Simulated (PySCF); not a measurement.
# Timings for C4H5BCl2: BP86, BHandHLYP and more

C4H5BCl2 (SMILES BC1CC(Cl)=C1Cl) has 12 atoms, and is taken here as neutral and with spin multiplicity 1. An NMR calculation at the BHandHLYP/pcSseg-1 level (158 basis functions) took 19 s in PySCF, on 1 thread of an Arm Neoverse V1. Every run below took under a minute.

Neighbour distances include: C–Cl 1.70 Å, C–C 1.34 to 1.57 Å, B–C 1.56 Å, C–H 1.10 to 1.12 Å. NMR calculations, run with PySCF 2.14.0 (with in-house routines). Settings: pcSseg-1 (158 functions); density fitting. Each run used 1 thread of an Arm Neoverse V1.

| Method | Mean C shielding (ppm) | Mean H shielding (ppm) | HOMO–LUMO gap (eV) | Wall time |
| --- | --- | --- | --- | --- |
| BP86 | 88.0 | 26.49 | 3.08 | 27 s |
| OPBE | 98.3 | 26.46 | 3.24 | 27 s |
| BHandHLYP | 91.6 | 27.00 | 7.20 | 19 s |
| CAM-B3LYP | 89.0 | 26.75 | 7.52 | 23 s |
| WP04 | 78.7 | 27.40 | 4.62 | 20 s |

With matching settings and hardware, WP04 took about 0.75 times as long as BP86. A ratio under one can come from fewer iterations or a quieter host.

Times are wall-clock times, each measured once on a host shared with other jobs, which makes it rough. The results hold for the settings shown, and need not be converged.
